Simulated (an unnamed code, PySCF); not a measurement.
What CCSD(T) cost for CAlClFN

CAlClFN (SMILES N#[C][Al]([F])[Cl]) has 5 atoms, and is taken here as neutral and with spin multiplicity 1. A run at the CCSD(T)/cc-pV(D+d)Z level (88 basis functions) needed 37 s in PySCF, on 1 thread of an Intel Xeon at 2.5 GHz (Skylake/Cascade Lake).

Neighbour distances: Al–Cl 2.07 Å, Al–F 1.61 Å, Al–C 1.87 Å, C–N 1.20 Å. Single point, run with PySCF 2.14.0. Settings: cc-pV(D+d)Z (88 functions). CCSD(T) (13 frozen orbitals) took 37 s on 1 thread of an Intel Xeon at 2.5 GHz (Skylake/Cascade Lake). Result: energy −894.04831 hartree, correlation energy −0.69914 hartree.

Neighbour distances at the start: Al–Cl 2.21 Å, Al–F 1.71 Å, Al–C 1.97 Å, C–N 1.22 Å. Geometry optimisation, run with the unnamed code. Settings: def2-SVP (78 functions); no search from other starts. LDA result: energy −891.12914 hartree, dipole 1.86 D.

The CCSD(T)/cc-pV(D+d)Z run was launched with:
    OMP_NUM_THREADS=1 python calc.py

Each time is the wall time of a single run on a host shared with other jobs, which makes it rough. Results belong to these settings; their convergence is not shown here.
